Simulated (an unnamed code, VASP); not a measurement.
Rb2CdI4 at 2 levels of theory: results, times and hardware

The system is a crystal of composition Rb2CdI4. A relaxation of cell and atoms at the r²SCAN+rVV10 level (7 atoms, 4×4×4 k mesh) needed 6.4 min in the unnamed code, on 4 threads of an Arm Neoverse V1.

Starting cell: 7 atoms, space group P-42m, edges of 8.832, 8.832 and 5.647 Å, angles of 90°, 62.92 Å³ per atom. Relaxation of cell and atoms, run with the unnamed code. Settings: plane waves to 500 eV with PAW; a 4×4×4 k mesh; no spin polarisation. r²SCAN+rVV10 took 6.4 min on 4 threads of an Arm Neoverse V1. Result: relaxed volume 54.65 Å³/atom, gap 3.02 eV.

The cell is the same as at the start above. Single point with forces and stress, run with VASP 6.6.1. Settings: plane waves to 500 eV with PAW (Cd, I, Rb_sv); a 4×4×4 k mesh; no spin polarisation; PBEsol with 1 MPI rank on an AMD EPYC (Zen 5). Result: gap 3.04 eV, pressure 0.0 GPa, largest force 0.022 eV/Å.

The r²SCAN+rVV10 run was launched with:
    dft run input.yaml --threads 4 --pin off --max-ram 4608MiB --backend cpu --events-out ev --progress --plain --runs-dir out

Times are wall-clock times, each measured once on a shared host, where other jobs can slow it. The times of the unnamed code are those of a development build of December 2026. Gaps are read on the k mesh, which can miss the band edges. The results hold for the settings shown, and need not be converged.
